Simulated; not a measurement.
# AlSi2H5: results and run times by method

AlSi2H5 (SMILES [AlH2][Si][SiH3]) has 8 atoms, and is taken here as neutral and with spin multiplicity 1. A run at the r²SCAN-D4/def2-SVP level (79 basis functions) took 3.3 s, on 1 thread of an Intel Xeon at 2.5 GHz (Skylake/Cascade Lake).

Neighbour distances: Si–Si 2.34 Å, Al–Si 2.42 Å, Si–H 1.47 Å, Al–H 1.58 Å. Single points, computed with an electronic-structure code. Each one ran with 1 thread of an Intel Xeon at 2.5 GHz (Skylake/Cascade Lake).

| Method | Basis | Energy (hartree) | Wall time | Notes |
| --- | --- | --- | --- | --- |
| r²SCAN-D4 | def2-SVP (79 functions) | −823.97337 | 3.3 s | no search from other starts |
| HF | STO-3G (32 functions) | −813.02578 | 0.48 s |  |

No cost ratio is given, since the runs differ in settings.

The r²SCAN-D4/def2-SVP run was launched with `dft run input.yaml --threads 1 --pin off --max-ram 2610MiB --events-out events.jsonl --progress --plain --runs-dir runs`.

Times are wall-clock times, each measured once on a shared host, where other jobs can slow it. The times of the program are those of a development build of December 2026. Unless noted, its times include a search for a lower state from other starts. Results belong to these settings; their convergence is not shown here.
